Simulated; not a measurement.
# How long does RPA@PBE take for Zr2Si2?

Zr2Si2 has 4 atoms, and is taken here as neutral and with spin multiplicity 3, which need not be its ground state. A run at the RPA@PBE/def2-TZVP level (154 basis functions) needed 13 s, on 2 threads of an Arm Neoverse V1, building on an earlier run. Every run below took under five minutes.

Neighbour distances: Zr–Zr 2.79 Å, Zr–Si 2.53 Å, Si–Si 2.70 Å. Single points, computed with an electronic-structure code. Settings: unrestricted; no search from other starts; started from an earlier run. Each one ran with 2 threads of an Arm Neoverse V1.

| Method | Basis | Energy (hartree) | Correlation energy (hartree) | Wall time | Notes |
| --- | --- | --- | --- | --- | --- |
| LDA | def2-TZVP (154 functions) | −670.49359 | – | 4.1 s | core potential |
| PBE-D4 | def2-TZVP (154 functions) | −672.74452 | – | 13 s | core potential |
| B97M-V | def2-TZVP (154 functions) | −672.85042 | – | 1.7 min | core potential |
| r²SCAN-D4 | def2-TZVP (154 functions) | −672.97101 | – | 46 s | core potential |
| HF | STO-3G (72 functions) | −7577.46518 | – | 8.5 s |  |
| BHLYP-D4 | def2-TZVP (154 functions) | −672.75295 | – | 33 s | core potential |
| PBE0-D4 | def2-TZVP (154 functions) | −672.71337 | – | 28 s | core potential |
| ωB97M-V | def2-TZVP (154 functions) | −672.72232 | – | 2.5 min | core potential |
| PBE-QIDH | def2-TZVP (154 functions) | −672.38047 | – | 28 s | 10 frozen orbitals; core potential |
| RPA@PBE | def2-TZVP (154 functions) | −671.95727 | −1.30121 | 13 s | 10 frozen orbitals; core potential |

No ratio to PBE-D4/def2-TZVP is drawn for the higher levels, because of a start from an earlier run. ⟨S²⟩ of the unrestricted determinant reaches 3.63, against 2.00 for a pure spin state.

The RPA@PBE/def2-TZVP run was launched with `dft run in.yaml --threads 2 --pin off --events-out ev --progress --plain --max-ram 4352MiB`.

Times are wall-clock times, each measured once on a host shared with other jobs, which makes it rough. The program was a development build of December 2026, and later builds may differ in speed. The results hold for the settings shown, and need not be converged.
